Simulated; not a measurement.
# Timings for C7H6N2: r²SCAN, CCSD(T) and more

C7H6N2 (SMILES C#Cc1cncn1C=C) has 15 atoms, and is taken here as neutral and with spin multiplicity 1. A run at the CCSD(T)/def2-SVP level (156 basis functions) finished in 2.4 min, on 2 threads of an Intel Xeon at 2.5 GHz (Skylake/Cascade Lake). Every run below took under five minutes.

Neighbour distances: C–N 1.32 to 1.41 Å, C–C 1.23 to 1.41 Å, C–H 1.08 to 1.10 Å. Single points, run with an electronic-structure code. Each one ran with 2 threads of an Intel Xeon at 2.5 GHz (Skylake/Cascade Lake).

| Method | Basis | Energy (hartree) | Correlation energy (hartree) | Wall time | Notes |
| --- | --- | --- | --- | --- | --- |
| MP2 | def2-TZVPP (363 functions) | −378.98954 | −1.49252 | 54 s | 9 frozen orbitals |
| CCSD(T) | def2-SVP (156 functions) | −378.40824 | −1.32905 | 2.4 min | 9 frozen orbitals |

No cost ratio is given, since the runs differ in settings.

Another geometry was used too. Neighbour distances: C–N 1.30 to 1.39 Å, C–C 1.20 to 1.40 Å, C–H 1.05 to 1.08 Å. Single point, run with an electronic-structure code. Settings: def2-SVP (156 functions); no search from other starts. r²SCAN-D4 took 9.0 s on 2 threads of an Intel Xeon at 2.5 GHz (Skylake/Cascade Lake). Result: energy −379.26019 hartree, HOMO–LUMO gap 3.92 eV.

The CCSD(T)/def2-SVP run was launched with `dft run input.yaml --threads 2 --pin off --max-ram 5220MiB --events-out events.jsonl --progress --plain --runs-dir runs`.

Times are wall-clock times, each measured once on a shared host, where other jobs can slow it. The times of the program are those of a development build of December 2026. Unless noted, its times include a search for a lower state from other starts. Results belong to these settings; their convergence is not shown here.
